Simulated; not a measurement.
# C5H5N3O at 2 levels of theory: results, times and hardware

C5H5N3O (SMILES c1nnc2c(n1)CCO2) has 14 atoms, and is taken here as neutral and with spin multiplicity 1. A run at the r²SCAN-D4/def2-SVP level (151 basis functions) finished in 1.8 s, on 4 threads of an Arm Neoverse V2. Every run below took under ten seconds.

Neighbour distances include: C–O 1.33 to 1.44 Å, N–N 1.32 Å, C–N 1.30 to 1.35 Å, C–C 1.42 to 1.54 Å. Single points, run with an electronic-structure code. Each one ran with 4 threads of an Arm Neoverse V2.
- r²SCAN-D4 (def2-SVP, 151 functions; no search from other starts): 1.8 s; energy −432.40821 hartree
- HF (STO-3G, 50 functions): 0.22 s; energy −424.95930 hartree

No ratio is drawn from the two times, since the runs differ in settings.

The r²SCAN-D4/def2-SVP run was launched with `dft run input.yaml --threads 4 --pin off --max-ram 7830MiB --events-out events.jsonl --progress --plain --runs-dir runs`.

Each time is the wall time of a single run on a host shared with other jobs, which makes it rough. The program was a development build of December 2026, and later builds may differ in speed. Unless noted, its times include a search for a lower state from other starts. Results belong to these settings; their convergence is not shown here.
